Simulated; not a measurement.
# How long does CCSD(T) take for MoSF4?

MoSF4 has 6 atoms, and is taken here with a charge of −1 and with spin multiplicity 2. A run at the CCSD(T)/def2-SVPD level (153 basis functions) finished in 1.8 min, on 4 threads of an Arm Neoverse V1, building on an earlier run.

Neighbour distances: Mo–S 2.12 Å, Mo–F 1.91 Å. Single points, computed with an electronic-structure code. Settings: unrestricted; no search from other starts; core potential; started from an earlier run. Each run used 4 threads of an Arm Neoverse V1.

| Method | Basis | Energy (hartree) | Correlation energy (hartree) | Wall time | Notes |
| --- | --- | --- | --- | --- | --- |
| PBE-D4 | def2-TZVPD (246 functions) | −865.81049 | – | 5.5 s |  |
| r²SCAN-D4 | def2-TZVPD (246 functions) | −866.16769 | – | 12 s |  |
| CAM-B3LYP-D4 | def2-TZVPD (246 functions) | −866.18227 | – | 14 s |  |
| ωB97M-V | def2-TZVPD (246 functions) | −866.08321 | – | 35 s |  |
| ωB97X-V | def2-TZVPD (246 functions) | −866.04650 | – | 30 s |  |
| MP2 | def2-TZVPD (246 functions) | −864.93533 | −1.66667 | 11 s | 9 frozen orbitals |
| RPA@PBE | def2-TZVPD (246 functions) | −865.58674 | −2.44552 | 13 s | 9 frozen orbitals |
| CCSD(T) | def2-SVPD (153 functions) | −864.00642 | −1.37000 | 1.8 min | 9 frozen orbitals |

No ratio to PBE-D4/def2-TZVPD is drawn for the higher levels, because of different settings or a start from an earlier run. The highest filled level lies above zero in at least one run, where the extra charge is then held only by the finite basis.

The CCSD(T)/def2-SVPD run was launched with `dft run in.yaml --threads 4 --pin off --events-out ev --progress --plain --max-ram 4787MiB`.

Each time is the wall time of a single run on a host shared with other jobs, which makes it rough. The times of the program are those of a development build of December 2026. The results hold for the settings shown, and need not be converged.
